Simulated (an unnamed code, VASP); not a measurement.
# Fe at 6 levels of theory: results, times and hardware

The system is a periodic cell of composition Fe. A run at the HSE06 level (1 atom, 1×1×1 k mesh) needed 32 s in the unnamed code, on 4 threads of an Arm Neoverse V1.

Cell: 1 atom, edges of 14.000, 14.400 and 14.800 Å, angles of 90°. Single points, run with the unnamed code. Settings: plane waves to 420 eV with PAW (another set); a 1×1×1 k mesh; spin-polarised; symmetry off. Hardware for each run: 4 threads of an Arm Neoverse V1.
- PBE: 27 s; gap 0.25 eV, net moment 4.00 μB
- RPBE: 51 s; gap 0.22 eV, net moment 4.00 μB
- HSE06: 32 s; gap 2.20 eV, net moment 4.00 μB
- PBE0: 32 s; gap 3.00 eV, net moment 4.00 μB

No ratio to PBE is drawn for HSE06 or PBE0, because of searches for a lower state. The gap is 1.95 eV wider with HSE06 than with PBE.

The cell is the same as above. Single points with populations, computed with VASP 6.6.1. Settings: a 1×1×1 k mesh; spin-polarised; symmetry off. Hardware for each run: 1 MPI rank on an Intel Xeon.
- PBEsol (plane waves to 520 eV with PAW (Fe)): gap 0.18 eV, net moment 4.00 μB
- r²SCAN (plane waves to 580 eV with PAW (Fe); also fields on a grid): gap 0.65 eV, net moment 4.00 μB

The HSE06 run was launched with `dft run input.yaml --threads 4 --pin off --max-ram 10240MiB --backend cpu --events-out ev --progress --plain --runs-dir out`.

Each time is the wall time of a single run on a shared host, where other jobs can slow it. The times of the unnamed code are those of a development build of December 2026. With spin, its times can include a search for a lower state. Gaps lie between the cell's highest filled and lowest empty level on the k mesh. Results belong to these settings; their convergence is not shown here.
